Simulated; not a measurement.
# What HF and r²SCAN cost for C3H10BNO2

C3H10BNO2 (SMILES CCOB(N)OC) has 17 atoms, and is taken here as neutral and with spin multiplicity 1. A run at the r²SCAN-D4/def2-SVP level (148 basis functions) took 1.7 s, on 4 threads of an Arm Neoverse V1.

Neighbour distances include: C–O 1.40 to 1.41 Å, B–O 1.36 to 1.37 Å, C–C 1.52 Å, B–N 1.42 Å. Single points, run with an electronic-structure code. Each run used 4 threads of an Arm Neoverse V1.
- r²SCAN-D4 (def2-SVP, 148 functions; no search from other starts): 1.7 s; energy −350.05715 hartree
- HF (STO-3G, 45 functions): 0.18 s; energy −343.99094 hartree

No ratio is drawn from the two times, since the runs differ in settings.

The r²SCAN-D4/def2-SVP run was launched with `dft run input.yaml --threads 4 --pin off --max-ram 7830MiB --events-out events.jsonl --progress --plain --runs-dir runs`.

Times are wall-clock times, each measured once on a shared host, where other jobs can slow it. The program was a development build of December 2026, and later builds may differ in speed. Unless noted, its times include a search for a lower state from other starts. Results belong to these settings; their convergence is not shown here.
